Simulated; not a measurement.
# The cost of calculations on CH4AlClSi

CH4AlClSi has 8 atoms, and is taken here with a charge of +1 and with spin multiplicity 2. A run at the r²SCAN-D4/def2-SVP level (88 basis functions) took 3.9 s, on 2 threads of an Arm Neoverse V2. Every run below took under ten seconds.

Neighbour distances include: Al–Cl 2.00 Å, Al–Si 2.48 Å, Al–C 1.96 Å, Si–H 1.48 Å. Single points, computed with an electronic-structure code. Settings: unrestricted. Hardware for each run: 2 threads of an Arm Neoverse V2.

| Method | Basis | Energy (hartree) | Wall time | Notes |
| --- | --- | --- | --- | --- |
| r²SCAN-D4 | def2-SVP (88 functions) | −1031.89922 | 3.9 s | no search from other starts |
| HF | STO-3G (36 functions) | −1018.80345 | 0.44 s |  |

No ratio is drawn from the two times, since the runs differ in settings.

The r²SCAN-D4/def2-SVP run was launched with `dft run input.yaml --threads 2 --pin off --max-ram 4350MiB --events-out events.jsonl --progress --plain --runs-dir runs`.

Times are wall-clock times, each measured once on a shared host, where other jobs can slow it. The program was a development build of December 2026, and later builds may differ in speed. Unless noted, its times include a search for a lower state from other starts. The results hold for the settings shown, and need not be converged.
